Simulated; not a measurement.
# What PBE and HSE06 cost for NaAlTe2

The system is a crystal of composition NaAlTe2. A run at the HSE06 level (4 atoms, 4×4×2 k mesh) finished in 21 s, on 4 threads of an Arm Neoverse V1. Every run below took under a minute.

Cell: 4 atoms, space group P-4m2, edges of 4.288, 4.288 and 7.441 Å, angles of 90°, 34.21 Å³ per atom. Single points with forces and stress, computed with an electronic-structure code. Settings: plane waves to 420 eV with PAW; a 4×4×2 k mesh; no spin polarisation. Each run used 4 threads of an Arm Neoverse V1.
- PBE: 1.1 s; gap 1.06 eV, pressure 0.8 GPa, largest force 0.074 eV/Å
- HSE06: 21 s; gap 1.88 eV, pressure 0.0 GPa, largest force 0.083 eV/Å

On like hardware and at like settings, HSE06 took about 19 times as long as PBE. From PBE to HSE06 the gap goes from 1.06 to 1.88 eV.

The HSE06 run was launched with `dft run input.yaml --threads 4 --pin off --max-ram 3686MiB --backend cpu --events-out ev --progress --plain --runs-dir out`.

Each time is the wall time of a single run on a host shared with other jobs, which makes it rough. The program was a development build of December 2026, and later builds may differ in speed. Gaps are read on the k mesh, which can miss the band edges. Results belong to these settings; their convergence is not shown here.
